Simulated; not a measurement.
# The cost of calculations on C2H6N

C2H6N has 9 atoms, and is taken here with a charge of −1 and with spin multiplicity 1. A run at the CCSD(T)/def2-TZVPPD level (213 basis functions) took 93 s, on 2 threads of an Arm Neoverse V1.

Neighbour distances include: C–N 1.29 Å, C–C 1.52 Å, N–H 1.02 Å, C–H 1.10 to 1.11 Å. No bond of normal length joins C2H4N and H2, which come within 2.30 Å. Single points, run with an electronic-structure code. Settings: def2-TZVPPD (213 functions). Each one ran with 2 threads of an Arm Neoverse V1.

| Method | Energy (hartree) | Correlation energy (hartree) | HOMO–LUMO gap (eV) | Wall time | Notes |
| --- | --- | --- | --- | --- | --- |
| PBE-D4 | −134.36443 | – | – | 2.5 s |  |
| r²SCAN-D4 | −134.45127 | – | – | 5.5 s |  |
| B3LYP-D4 | −134.55859 | – | – | 3.5 s |  |
| PBE0-D4 | −134.36965 | – | 3.50 | 3.0 s |  |
| ωB97M-V | −134.46361 | – | – | 11 s |  |
| CCSD(T) | −134.25485 | −0.64832 | – | 93 s | 3 frozen orbitals |

At the same numerical settings on the same kind of machine, r²SCAN-D4 took about 2.2 times as long as PBE-D4, ωB97M-V about 4.5 times and CCSD(T) about 38 times. The highest filled level lies above zero in at least one run, where the extra charge is then held only by the finite basis.

The CCSD(T) run was launched with `dft run in.yaml --threads 2 --pin off --events-out ev --progress --plain --max-ram 4352MiB`.

Each time is the wall time of a single run on a shared host, where other jobs can slow it. The program was a development build of December 2026, and later builds may differ in speed. Unless noted, its times include a search for a lower state from other starts. The results hold for the settings shown, and need not be converged.
